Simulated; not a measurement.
# The cost of calculations on Nb2SiO

The system is a crystal of composition Nb2SiO. A run at the r²SCAN level (8 atoms, 8×8×8 k mesh) needed 47 s, on 1 thread of an Arm Neoverse V1. Every run below took under five minutes.

Cell: 8 atoms, space group I4/mcm, edges of 5.337 Å, angles of 103.6°, 103.6° and 122.1°, 14.09 Å³ per atom. Single points with forces and stress, computed with an electronic-structure code. Settings: an 8×8×8 k mesh; no spin polarisation. Each run used 1 thread of an Arm Neoverse V1.
- PBE (plane waves to 420 eV with PAW; also bands on a path, DOS, Bader charges and populations): 2.3 min; no gap, pressure 0.0 GPa
- r²SCAN (plane waves to 500 eV with PAW): 47 s; no gap, pressure −2.2 GPa

No ratio is drawn from the two times, since the runs differ in settings.

The r²SCAN run was launched with `dft run input.yaml --threads 1 --pin off --max-ram 2560MiB --backend cpu --events-out ev --progress --plain --runs-dir out`.

Each time is the wall time of a single run on a shared host, where other jobs can slow it. The times of the program are those of a development build of December 2026. The results hold for the settings shown, and need not be converged.
